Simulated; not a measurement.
C2H10GaNSi at 2 levels of theory: results, times and hardware

C2H10GaNSi has 15 atoms, and is taken here as neutral and with spin multiplicity 1. A run at the r²SCAN-D4/def2-SVP level (142 basis functions) finished in 2.1 s, on 2 threads of an Intel Xeon Platinum 8488C (Sapphire Rapids).

Neighbour distances include: Ga–N 2.21 Å, Ga–C 2.01 to 2.02 Å, Si–C 1.89 Å, C–N 1.52 Å. Single points, computed with an electronic-structure code. Each run used 2 threads of an Intel Xeon Platinum 8488C (Sapphire Rapids).

Method     Basis                     Energy (hartree)  HOMO–LUMO gap (eV)  Wall time  Notes
r²SCAN-D4  def2-SVP (142 functions)  −2350.74560       5.41                2.1 s      no search from other starts
HF         STO-3G (52 functions)     −2320.84528       –                   0.42 s

No cost ratio is given, since the runs differ in settings.

The r²SCAN-D4/def2-SVP run was launched with:
    dft run input.yaml --threads 2 --pin off --max-ram 5220MiB --events-out events.jsonl --progress --plain --runs-dir runs

Times are wall-clock times, each measured once on a shared host, where other jobs can slow it. The program was a development build of December 2026, and later builds may differ in speed. Unless noted, its times include a search for a lower state from other starts. Results belong to these settings; their convergence is not shown here.
